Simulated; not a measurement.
InSiPH3 at 4 levels of theory: results, times and hardware

InSiPH3 has 6 atoms, and is taken here as neutral and with spin multiplicity 2. A run at the CCSD(T)/def2-SVP level (77 basis functions) needed 16 s, on 1 thread of an Arm Neoverse V1. Every run below took under a minute.

Neighbour distances include: In–P 2.94 Å, In–Si 3.16 Å, Si–P 2.21 Å, P–H 1.45 Å. Single points, computed with an electronic-structure code. Settings: unrestricted; core potential. Hardware for each run: 1 thread of an Arm Neoverse V1.

Method   Basis                       Energy (hartree)  Correlation energy (hartree)  Dipole (D)  Wall time  Notes
PBE0     def2-TZVPD (169 functions)  −822.54200        –                             2.48        16 s       also forces
MP2      def2-TZVPP (176 functions)  −821.17510        −0.53612                      –           19 s       14 frozen orbitals
CCSD(T)  def2-SVP (77 functions)     −820.74954        −0.33628                      –           16 s       14 frozen orbitals

No ratio to PBE0/def2-TZVPD is drawn for MP2/def2-TZVPP or CCSD(T)/def2-SVP, since the runs differ in settings.

Another geometry was used too. Neighbour distances include: In–P 2.68 Å, In–Si 3.15 Å, Si–P 2.22 Å, P–H 1.39 Å. Single point, computed with an electronic-structure code. Settings: def2-SVP (77 functions); unrestricted; no search from other starts; core potential. r²SCAN-D4 took 5.7 s on 1 thread of an Arm Neoverse V1. Result: energy −822.58543 hartree.

The CCSD(T)/def2-SVP run was launched with:
    dft run input.yaml --threads 1 --pin off --max-ram 2610MiB --events-out events.jsonl --progress --plain --runs-dir runs

Times are wall-clock times, each measured once on a host shared with other jobs, which makes it rough. The times of the program are those of a development build of December 2026. Unless noted, its times include a search for a lower state from other starts. Results belong to these settings; their convergence is not shown here.
